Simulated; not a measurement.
# Timings for CHClSi: HF and r²SCAN

CHClSi (SMILES [H+].[Si-]#CCl) has 4 atoms, and is taken here as neutral and with spin multiplicity 1. A run at the r²SCAN-D4/def2-SVP level (55 basis functions) took 1.3 s, on 1 thread of an Arm Neoverse V1.

Neighbour distances: C–Cl 1.63 Å, Si–C 1.75 Å. No bond of normal length joins CClSi and H, which come within 1.86 Å. Single points, run with an electronic-structure code. Hardware for each run: 1 thread of an Arm Neoverse V1.

| Method | Basis | Energy (hartree) | Wall time | Notes |
| --- | --- | --- | --- | --- |
| r²SCAN-D4 | def2-SVP (55 functions) | −787.80380 | 1.3 s | no search from other starts |
| HF | STO-3G (24 functions) | −777.69998 | 0.14 s |  |

No cost ratio is given, since the runs differ in settings.

The r²SCAN-D4/def2-SVP run was launched with `dft run input.yaml --threads 1 --pin off --max-ram 2610MiB --events-out events.jsonl --progress --plain --runs-dir runs`.

Times are wall-clock times, each measured once on a host shared with other jobs, which makes it rough. The times of the program are those of a development build of December 2026. Unless noted, its times include a search for a lower state from other starts. Results belong to these settings; their convergence is not shown here.
